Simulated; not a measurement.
# C3H9ClSi3: results and run times by method

C3H9ClSi3 (SMILES CC#C[SiH]([SiH3])[SiH2]Cl) has 16 atoms, and is taken here as neutral and with spin multiplicity 1. A run at the CCSD(T)/def2-SVP level (159 basis functions) finished in 37 s, on 4 threads of an Arm Neoverse V1. Every run below took under a minute.

Neighbour distances include: Si–Cl 2.09 Å, Si–Si 2.35 Å, Si–C 1.82 Å, C–C 1.23 to 1.45 Å. Single points, run with an electronic-structure code. Each one ran with 4 threads of an Arm Neoverse V1.

| Method | Basis | Energy (hartree) | Correlation energy (hartree) | Wall time | Notes |
| --- | --- | --- | --- | --- | --- |
| MP2 | def2-TZVPP (387 functions) | −1446.26735 | −1.03024 | 17 s | 23 frozen orbitals |
| CCSD(T) | def2-SVP (159 functions) | −1445.57764 | −0.93647 | 37 s | 23 frozen orbitals |

No cost ratio is given, since the runs differ in settings.

Another geometry was used too. Neighbour distances include: Si–Cl 2.03 Å, Si–Si 2.32 to 2.33 Å, Si–C 1.85 Å, C–C 1.21 to 1.45 Å. Single point, run with an electronic-structure code. Settings: def2-SVP (159 functions); no search from other starts. r²SCAN-D4 took 2.5 s on 4 threads of an Arm Neoverse V1. Result: energy −1447.71566 hartree.

The CCSD(T)/def2-SVP run was launched with `dft run input.yaml --threads 4 --pin off --max-ram 7830MiB --events-out events.jsonl --progress --plain --runs-dir runs`.

Each time is the wall time of a single run on a host shared with other jobs, which makes it rough. The times of the program are those of a development build of December 2026. Unless noted, its times include a search for a lower state from other starts. Results belong to these settings; their convergence is not shown here.
